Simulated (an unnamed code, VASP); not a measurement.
# WGe at 2 levels of theory: results, times and hardware

The system is a periodic cell of composition WGe. A run at the r²SCAN level (8 atoms, 6×10×6 k mesh) needed 53 s in the unnamed code, on 1 thread of an Intel Xeon Gold 6455B (Sapphire Rapids).

Starting cell: 8 atoms, space group P1, edges of 3.277, 5.977 and 6.652 Å, angles of 89.7°, 88.9° and 89.4°, 16.28 Å³ per atom. Relaxation of cell and atoms, run with VASP 6.6.1. Settings: plane waves to 500 eV with PAW (Ge_d, W_sv); a 6×4×4 k mesh; no spin polarisation; PBE. Result: relaxed volume 16.44 Å³/atom, no gap.

Another cell: 8 atoms, space group Pnma, edges of 6.039, 3.282 and 6.621 Å, angles of 90°, 16.40 Å³ per atom. Single point with forces and stress, run with the unnamed code. Settings: plane waves to 500 eV with PAW; a 6×10×6 k mesh; no spin polarisation. r²SCAN took 53 s on 1 thread of an Intel Xeon Gold 6455B (Sapphire Rapids). Result: no gap, pressure −4.0 GPa, largest force 0.117 eV/Å.

The r²SCAN run was launched with `dft run input.yaml --threads 1 --pin off --max-ram 2560MiB --backend cpu --events-out ev --progress --plain --runs-dir out`.

Times are wall-clock times, each measured once on a host shared with other jobs, which makes it rough. The times of the unnamed code are those of a development build of December 2026. Results belong to these settings; their convergence is not shown here.
